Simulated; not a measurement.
What PBE and r²SCAN cost for Rb3LuP2O8

The system is a crystal of composition Rb3LuP2O8. A run at the r²SCAN level (14 atoms, 5×5×3 k mesh) took 24 s, on 1 thread of an Intel Xeon 6975P-C (Granite Rapids). Every run below took under a minute.

Cell: 14 atoms, space group P-3m1, edges of 5.614, 5.614 and 8.057 Å, angles of 90°, 90° and 120°, 15.71 Å³ per atom. Single points with forces, stress, populations, fields on a grid and field gradients, run with an electronic-structure code. Settings: a 5×5×3 k mesh; no spin polarisation. Each run used 1 thread of an Intel Xeon 6975P-C (Granite Rapids).

Method  Basis        Gap (eV)  Pressure (GPa)  Largest force (eV/Å)  Wall time
PBE     PAW, 420 eV  4.94      5.5             0.817                 13 s
r²SCAN  PAW, 500 eV  5.62      1.6             0.156                 24 s

No cost ratio is given, since the runs differ in settings.

The r²SCAN run was launched with:
    dft run input.yaml --threads 1 --pin off --max-ram 2560MiB --backend cpu --events-out ev --progress --plain --runs-dir out

Times are wall-clock times, each measured once on a host shared with other jobs, which makes it rough. The program was a development build of December 2026, and later builds may differ in speed. Gaps are read on the k mesh, which can miss the band edges. Results belong to these settings; their convergence is not shown here.
